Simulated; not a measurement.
Timings for C2H7AlO2: PBE, CCSD(T) and more

C2H7AlO2 has 12 atoms, and is taken here as neutral and with spin multiplicity 1. A run at the CCSD(T)/def2-TZVPP level (264 basis functions) finished in 76 s, on 8 threads of an Arm Neoverse V2. Every run below took under five minutes.

Neighbour distances: Al–O 1.68 Å, C–O 1.39 Å, Al–H 1.56 Å, C–H 1.10 Å. The geometry need not be a minimum. Single points, run with an electronic-structure code. Hardware for each run: 8 threads of an Arm Neoverse V2.

Method     Basis                       Energy (hartree)  Correlation energy (hartree)  HOMO–LUMO gap (eV)  Wall time  Notes
LDA        def2-TZVPP (264 functions)  −470.58704        –                             –                   0.65 s
PBE-D4     def2-TZVPP (264 functions)  −473.07515        –                             –                   1.1 s
B97M-V     def2-TZVPP (264 functions)  −473.38211        –                             –                   4.3 s
r²SCAN-D4  def2-TZVPP (264 functions)  −473.33346        –                             –                   2.0 s
HF         STO-3G (36 functions)       −465.64568        –                             –                   0.10 s
B3LYP-D4   def2-TZVPP (264 functions)  −473.53026        –                             –                   1.3 s
PBE0-D4    def2-TZVPP (264 functions)  −473.11144        –                             7.93                1.4 s
ωB97M-V    def2-TZVPP (264 functions)  −473.37402        –                             –                   3.7 s
PBE-QIDH   def2-TZVPP (264 functions)  −472.98945        –                             –                   2.5 s      9 frozen orbitals
MP2        def2-QZVPP (508 functions)  −472.63299        −0.96755                      –                   10 s       9 frozen orbitals
RPA@PBE    def2-TZVPP (264 functions)  −473.05478        −1.46812                      –                   2.8 s      9 frozen orbitals
CCSD(T)    def2-TZVPP (264 functions)  −472.61765        −0.97125                      –                   76 s       9 frozen orbitals

With matching settings and hardware, PBE-QIDH/def2-TZVPP took about 2.4 times as long as PBE-D4/def2-TZVPP, RPA@PBE/def2-TZVPP about 2.6 times and CCSD(T)/def2-TZVPP about 72 times. No ratio to PBE-D4/def2-TZVPP is drawn for MP2/def2-QZVPP, since the runs differ in settings.

The CCSD(T)/def2-TZVPP run was launched with:
    dft run in.yaml --threads 8 --pin off --events-out ev --progress --plain --max-ram 19148MiB

Times are wall-clock times, each measured once on a host shared with other jobs, which makes it rough. The program was a development build of December 2026, and later builds may differ in speed. Unless noted, its times include a search for a lower state from other starts. The results hold for the settings shown, and need not be converged.
